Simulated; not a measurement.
# SiSbH5O: results and run times by method

SiSbH5O (SMILES [SiH3][O][SbH2]) has 8 atoms, and is taken here as neutral and with spin multiplicity 3, which need not be its ground state. A run at the BHLYP-D3(BJ)-ATM/def2-SVPD level (119 basis functions) finished in 10 s, on 2 threads of an Arm Neoverse V2. Every run below took under a minute.

Neighbour distances: Sb–O 1.96 Å, Si–O 1.63 Å, Sb–H 1.71 to 1.72 Å, Si–H 1.49 Å. Single point, run with an electronic-structure code. Settings: def2-SVPD (119 functions); unrestricted; no search from other starts; core potential. BHLYP-D3(BJ)-ATM took 10 s on 2 threads of an Arm Neoverse V2. Result: energy −607.58777 hartree.

Another geometry was used too. Neighbour distances: Sb–O 1.97 Å, Si–O 1.61 Å, Sb–H 1.70 to 1.71 Å, Si–H 1.46 to 1.47 Å. Single point, run with an electronic-structure code. Settings: def2-SVP (83 functions); unrestricted; no search from other starts; core potential. r²SCAN-D4 took 8.1 s on 2 threads of an AMD EPYC (Zen 3). Result: energy −607.70751 hartree.

The BHLYP-D3(BJ)-ATM/def2-SVPD run was launched with `dft run in.yaml --threads 2 --pin off --events-out ev --progress --plain --max-ram 4352MiB`.

Each time is the wall time of a single run on a shared host, where other jobs can slow it. The times of the program are those of a development build of December 2026. Results belong to these settings; their convergence is not shown here.
